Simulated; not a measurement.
# The cost of calculations on CH3Al2Br

CH3Al2Br has 7 atoms, and is taken here as neutral and with spin multiplicity 1. A run at the CCSD(T)/def2-SVP level (97 basis functions) took 3.3 s, on 1 thread of an Intel Xeon 6975P-C (Granite Rapids). Every run below took under ten seconds.

Neighbour distances include: Al–Br 2.50 Å, Al–Al 2.79 Å, Al–C 1.83 Å, Al–H 1.58 Å. Single points, run with an electronic-structure code. Each one ran with 1 thread of an Intel Xeon 6975P-C (Granite Rapids).
- MP2 (def2-TZVPP, 205 functions; 20 frozen orbitals): 5.4 s; energy −3096.51353 hartree, correlation energy −0.59493 hartree
- CCSD(T) (def2-SVP, 97 functions; 20 frozen orbitals): 3.3 s; energy −3095.92405 hartree, correlation energy −0.53502 hartree

No ratio is drawn from the two times, since the runs differ in settings.

Another geometry was used too. Neighbour distances include: Al–Br 2.49 Å, Al–Al 2.70 Å, Al–C 1.93 Å, Al–H 1.56 Å. Single point, computed with an electronic-structure code. Settings: def2-SVP (97 functions); no search from other starts. r²SCAN-D4 took 1.7 s on 1 thread of an Intel Xeon 6975P-C (Granite Rapids). Result: energy −3098.35503 hartree.

The CCSD(T)/def2-SVP run was launched with `dft run input.yaml --threads 1 --pin off --max-ram 2610MiB --events-out events.jsonl --progress --plain --runs-dir runs`.

Each time is the wall time of a single run on a shared host, where other jobs can slow it. The program was a development build of December 2026, and later builds may differ in speed. Unless noted, its times include a search for a lower state from other starts. Results belong to these settings; their convergence is not shown here.
